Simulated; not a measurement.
# The cost of calculations on TeSe3

The system is a crystal of composition TeSe3. A relaxation of cell and atoms at the r²SCAN level (4 atoms, 4×4×4 k mesh) took 38 s, on 1 thread of an Arm Neoverse V1. Every run below took under a minute.

Starting cell: 4 atoms, space group Pm-3m, edges of 4.773 Å, angles of 90°, 27.19 Å³ per atom. Relaxations of cell and atoms, run with an electronic-structure code. Settings: a 4×4×4 k mesh; no spin polarisation.

| Method | Basis | Relaxed volume (Å³/atom) | Gap (eV) | Wall time | Hardware |
| --- | --- | --- | --- | --- | --- |
| PBE | PAW, 420 eV | 22.32 | none | 18 s | 1 thread, Intel Xeon Platinum 8259CL (Cascade Lake) |
| r²SCAN | PAW, 500 eV | 22.26 | none | 38 s | 1 thread, Arm Neoverse V1 |

No cost ratio is given, since the runs differ in hardware and settings.

The r²SCAN run was launched with `dft run input.yaml --threads 1 --pin off --max-ram 2560MiB --backend cpu --events-out ev --progress --plain --runs-dir out`.

Times are wall-clock times, each measured once on a shared host, where other jobs can slow it. The program was a development build of December 2026, and later builds may differ in speed. Results belong to these settings; their convergence is not shown here.
